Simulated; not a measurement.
What r²SCAN and CCSD(T) cost for CH10AlNSi2

CH10AlNSi2 (SMILES C[SiH2][N]([AlH2])[SiH3]) has 15 atoms, and is taken here as neutral and with spin multiplicity 1. A run at the CCSD(T)/def2-SVP level (132 basis functions) needed 9.9 s, on 4 threads of an Arm Neoverse V1. Every run below took under a minute.

Neighbour distances include: Si–N 1.75 to 1.76 Å, Si–C 1.87 Å, Al–N 1.80 Å, Si–H 1.49 to 1.50 Å. Single points, computed with an electronic-structure code. Hardware for each run: 4 threads of an Arm Neoverse V1.

Method   Basis                       Energy (hartree)  Correlation energy (hartree)  Wall time  Notes
MP2      def2-TZVPP (328 functions)  −918.80442        −0.72621                      6.9 s      17 frozen orbitals
CCSD(T)  def2-SVP (132 functions)    −918.34868        −0.67530                      9.9 s      17 frozen orbitals

No cost ratio is given, since the runs differ in settings.

Another geometry was used too. Neighbour distances include: Si–N 1.74 Å, Si–C 1.90 Å, Al–N 1.82 Å, Si–H 1.47 Å. Single point, computed with an electronic-structure code. Settings: def2-SVP (132 functions); no search from other starts. r²SCAN-D4 took 2.0 s on 4 threads of an Arm Neoverse V1. Result: energy −919.87190 hartree.

The CCSD(T)/def2-SVP run was launched with:
    dft run input.yaml --threads 4 --pin off --max-ram 7830MiB --events-out events.jsonl --progress --plain --runs-dir runs

Each time is the wall time of a single run on a shared host, where other jobs can slow it. The times of the program are those of a development build of December 2026. Unless noted, its times include a search for a lower state from other starts. Results belong to these settings; their convergence is not shown here.
